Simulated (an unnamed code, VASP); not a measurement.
# What r²SCAN cost for Cs3LiBr4

The system is a crystal of composition Cs3LiBr4. A relaxation of cell and atoms at the r²SCAN+rVV10 level (8 atoms, 4×4×4 k mesh) finished in 1.7 min in the unnamed code, on 4 threads of an Arm Neoverse V2.

Starting cell: 8 atoms, space group I-42m, edges of 7.426 Å, angles of 110.4°, 110.4° and 107.6°, 39.38 Å³ per atom. Relaxation of cell and atoms, run with the unnamed code. Settings: plane waves to 500 eV with PAW; a 4×4×4 k mesh; no spin polarisation. r²SCAN+rVV10 took 1.7 min on 4 threads of an Arm Neoverse V2. Result: relaxed volume 38.72 Å³/atom, gap 4.30 eV.

The cell is the same as at the start above. Single point with forces and stress, run with VASP 6.6.1. Settings: plane waves to 750 eV with PAW (Br, Cs_sv, Li_sv); a 4×4×4 k mesh; no spin polarisation; PBEsol. Result: gap 3.76 eV, pressure 0.0 GPa, largest force 0.009 eV/Å.

The r²SCAN+rVV10 run was launched with `dft run input.yaml --threads 4 --pin off --max-ram 4608MiB --backend cpu --events-out ev --progress --plain --runs-dir out`.

Each time is the wall time of a single run on a host shared with other jobs, which makes it rough. The times of the unnamed code are those of a development build of December 2026. Gaps are read on the k mesh, which can miss the band edges. The results hold for the settings shown, and need not be converged.
